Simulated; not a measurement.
C2H6S2Sn: results and run times by method

C2H6S2Sn (SMILES C[S][Sn][S]C) has 11 atoms, and is taken here as neutral and with spin multiplicity 1. A run at the CCSD(T)/def2-TZVPP level (280 basis functions) finished in 10 s, on one NVIDIA H100 GPU and 2 threads of an AMD EPYC 7R13 (Zen 3). Every run below took under a minute.

Neighbour distances: Sn–S 2.43 Å, C–S 1.82 Å, C–H 1.09 Å. Single points, run with an electronic-structure code. Settings: core potential. Each one ran with one NVIDIA H100 GPU and 2 threads of an AMD EPYC 7R13 (Zen 3).

Method     Basis                       Energy (hartree)  Correlation energy (hartree)  HOMO–LUMO gap (eV)  Dipole (D)  Wall time  Notes
LDA        def2-TZVPP (280 functions)  −1086.79782       –                             2.44                –           6.0 s
revPBE-D4  def2-TZVPP (280 functions)  −1090.54289       –                             2.53                –           5.5 s
B97M-V     def2-TZVPP (280 functions)  −1090.42739       –                             2.77                –           11 s
r²SCAN-D4  def2-TZVPP (280 functions)  −1090.60940       –                             2.78                1.20        8.0 s      also forces
BHLYP-D4   def2-TZVPP (280 functions)  −1090.51573       –                             5.72                –           4.0 s
HSE06-D4   def2-TZVPP (280 functions)  −1090.24770       –                             3.39                –           6.0 s
PBE0-D4    def2-TZVPP (280 functions)  −1090.26925       –                             4.14                –           8.5 s
PBE-QIDH   def2-TZVPP (280 functions)  −1089.87512       –                             –                   –           5.5 s      16 frozen orbitals
MP2        def2-QZVPP (516 functions)  −1089.06566       −1.28557                      –                   –           9.5 s      16 frozen orbitals
RPA@PBE    def2-TZVPP (280 functions)  −1089.30702       −1.62403                      –                   –           9.0 s      16 frozen orbitals
CCSD(T)    def2-TZVPP (280 functions)  −1088.85844       −1.10624                      –                   –           10 s       16 frozen orbitals

No ratio to LDA/def2-TZVPP is drawn for the higher levels, because of different settings or a GPU on a shared host. A busy host probably lengthened the runs of B97M-V/def2-TZVPP and r²SCAN-D4/def2-TZVPP.

The CCSD(T)/def2-TZVPP run was launched with:
    dft run in.yaml --threads 2 --pin off --events-out ev --progress --plain --max-ram 32768MiB --backend cuda --devices 0, --max-vram 18GiB

Times are wall-clock times, each measured once on a host shared with other jobs, which makes it rough. Other jobs may have used the GPU too. The program was a development build of December 2026, and later builds may differ in speed. Unless noted, its times include a search for a lower state from other starts. The results hold for the settings shown, and need not be converged.
